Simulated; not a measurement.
Timings for CHBCl: PBE, CCSD(T) and more

CHBCl has 4 atoms, and is taken here with a charge of +1 and with spin multiplicity 1. A run at the CCSD(T)/def2-TZVPP level (118 basis functions) needed 18 s, on 2 threads of an Arm Neoverse V1. Every run below took under a minute.

Neighbour distances: B–Cl 1.62 Å, B–C 1.41 Å, C–H 1.08 Å. Single points, run with an electronic-structure code. Settings: def2-TZVPP (118 functions). Hardware for each run: 2 threads of an Arm Neoverse V1.

Method     Energy (hartree)  Correlation energy (hartree)  HOMO–LUMO gap (eV)  Wall time  Notes
PBE-D4     −523.05070        –                             –                   12 s
r²SCAN-D4  −523.25491        –                             –                   26 s
B3LYP-D4   −523.35508        –                             –                   13 s
PBE0-D4    −523.09146        –                             2.00                8.5 s
ωB97M-V    −523.28569        –                             –                   59 s
CCSD(T)    −522.68837        −0.43521                      –                   18 s       7 frozen orbitals

With matching settings and hardware, r²SCAN-D4 took about 2.2 times as long as PBE-D4, ωB97M-V about 5.1 times and CCSD(T) about 1.5 times.

The CCSD(T) run was launched with:
    dft run in.yaml --threads 2 --pin off --events-out ev --progress --plain --max-ram 4352MiB

Each time is the wall time of a single run on a host shared with other jobs, which makes it rough. The times of the program are those of a development build of December 2026. Unless noted, its times include a search for a lower state from other starts. The results hold for the settings shown, and need not be converged.
